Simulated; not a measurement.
# AlB12: results and run times by method

AlB12 has 13 atoms, and is taken here with a charge of −1 and with spin multiplicity 1. A run at the PBE0-D4/def2-TZVPD level (487 basis functions) took 33 s, on 4 threads of an Arm Neoverse V1, building on an earlier run.

Neighbour distances: Al–B 2.13 to 2.56 Å, B–B 1.58 to 1.88 Å. Single points, computed with an electronic-structure code. Settings: def2-TZVPD (487 functions); no search from other starts; started from an earlier run. Each one ran with 4 threads of an Arm Neoverse V1.
- PBE-D4 (also forces): 20 s; energy −540.00470 hartree, HOMO–LUMO gap 1.24 eV
- r²SCAN-D4: 28 s; energy −540.35546 hartree, HOMO–LUMO gap 1.36 eV
- PBE0-D4: 33 s; energy −540.04886 hartree, HOMO–LUMO gap 2.45 eV

No ratio to PBE-D4 is drawn for r²SCAN-D4 or PBE0-D4, since the runs differ in settings.

The PBE0-D4 run was launched with `dft run in.yaml --threads 4 --pin off --events-out ev --progress --plain --max-ram 6963MiB`.

Each time is the wall time of a single run on a shared host, where other jobs can slow it. The program was a development build of December 2026, and later builds may differ in speed. Results belong to these settings; their convergence is not shown here.
